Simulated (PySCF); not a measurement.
# C10H24Si3: results and run times by method

C10H24Si3 (SMILES C=C[Si](C=C)([Si](C)(C)C)[Si](C)(C)C) has 37 atoms, and is taken here as neutral and with spin multiplicity 1. An NMR calculation at the PBE0/pcSseg-1 level (362 basis functions) finished in 73 s in PySCF, on 2 threads of an AMD EPYC 9R45 (Zen 5). Every run below took under five minutes.

Neighbour distances: Si–Si 2.35 Å, Si–C 1.88 to 1.89 Å, C–C 1.34 Å, C–H 1.10 Å. NMR calculations, run with PySCF 2.14.0 (with in-house routines). Settings: pcSseg-1 (362 functions); density fitting. Each one ran with 2 threads of an AMD EPYC 9R45 (Zen 5).

| Method | Mean C shielding (ppm) | Mean H shielding (ppm) | HOMO–LUMO gap (eV) | Wall time | Notes |
| --- | --- | --- | --- | --- | --- |
| PBE0 | 128.6 | 29.59 | 5.90 | 73 s | also fields on a grid |
| ωB97X-D | 128.6 | 29.72 | 9.38 | 73 s |  |

No ratio is drawn from the two times, since the runs differ in settings.

Each time is the wall time of a single run on a host shared with other jobs, which makes it rough. Results belong to these settings; their convergence is not shown here.
